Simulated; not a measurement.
# The cost of calculations on BGeSiH6F

BGeSiH6F (SMILES [F][GeH2][BH2-][SiH2+]) has 10 atoms, and is taken here as neutral and with spin multiplicity 1. A run at the r²SCAN-D4/def2-SVP level (108 basis functions) needed 1.8 s, on 2 threads of an Arm Neoverse V2. Every run below took under ten seconds.

Neighbour distances include: Ge–F 1.79 Å, B–Ge 2.10 Å, B–Si 1.92 Å, Ge–H 1.54 Å. Single points, computed with an electronic-structure code. Each run used 2 threads of an Arm Neoverse V2.

| Method | Basis | Energy (hartree) | Wall time | Notes |
| --- | --- | --- | --- | --- |
| r²SCAN-D4 | def2-SVP (108 functions) | −2494.21379 | 1.8 s | no search from other starts |
| HF | STO-3G (43 functions) | −2463.20530 | 0.16 s |  |

No cost ratio is given, since the runs differ in settings.

The r²SCAN-D4/def2-SVP run was launched with `dft run input.yaml --threads 2 --pin off --max-ram 4350MiB --events-out events.jsonl --progress --plain --runs-dir runs`.

Each time is the wall time of a single run on a shared host, where other jobs can slow it. The times of the program are those of a development build of December 2026. Unless noted, its times include a search for a lower state from other starts. Results belong to these settings; their convergence is not shown here.
